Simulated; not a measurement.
# How long does B3LYP take for CH4ClFGaN?

CH4ClFGaN has 9 atoms, and is taken here with a charge of −1 and with spin multiplicity 2. A run at the B3LYP-D3(BJ)/def2-SVP level (112 basis functions) took 1.7 s, on 4 threads of an Intel Xeon 6975P-C (Granite Rapids). Every run below took under ten seconds.

Neighbour distances include: Ga–Cl 2.12 Å, Ga–F 1.75 Å, Ga–N 1.79 Å, C–N 1.45 Å. Single points with forces, run with an electronic-structure code. Settings: unrestricted. Hardware for each run: 4 threads of an Intel Xeon 6975P-C (Granite Rapids).
- revPBE-D4 (STO-3G, 46 functions): 1.4 s; energy −2549.56987 hartree
- B3LYP-D3(BJ) (def2-SVP, 112 functions): 1.7 s; energy −2579.76793 hartree

No ratio is drawn from the two times, since the runs differ in settings.

The B3LYP-D3(BJ)/def2-SVP run was launched with `dft run in.yaml --threads 4 --pin off --events-out ev --progress --plain --max-ram 10444MiB`.

Times are wall-clock times, each measured once on a shared host, where other jobs can slow it. The times of the program are those of a development build of December 2026. Unless noted, its times include a search for a lower state from other starts. Results belong to these settings; their convergence is not shown here.
